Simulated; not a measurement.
# What HF and r²SCAN cost for Si2NH4F

Si2NH4F (SMILES N=[SiH][SiH2]F) has 8 atoms, and is taken here as neutral and with spin multiplicity 1. A run at the r²SCAN-D4/def2-SVP level (84 basis functions) finished in 4.2 s, on 2 threads of an Intel Xeon at 2.5 GHz (Skylake/Cascade Lake).

Neighbour distances include: Si–Si 2.28 Å, Si–F 1.62 Å, Si–N 1.61 Å, Si–H 1.46 to 1.48 Å. Single points, computed with an electronic-structure code. Hardware for each run: 2 threads of an Intel Xeon at 2.5 GHz (Skylake/Cascade Lake).

| Method | Basis | Energy (hartree) | Wall time | Notes |
| --- | --- | --- | --- | --- |
| r²SCAN-D4 | def2-SVP (84 functions) | −735.55690 | 4.2 s | no search from other starts |
| HF | STO-3G (32 functions) | −725.23598 | 1.1 s |  |

No cost ratio is given, since the runs differ in settings.

The r²SCAN-D4/def2-SVP run was launched with `dft run input.yaml --threads 2 --pin off --max-ram 4350MiB --events-out events.jsonl --progress --plain --runs-dir runs`.

Each time is the wall time of a single run on a shared host, where other jobs can slow it. The program was a development build of December 2026, and later builds may differ in speed. Unless noted, its times include a search for a lower state from other starts. Results belong to these settings; their convergence is not shown here.
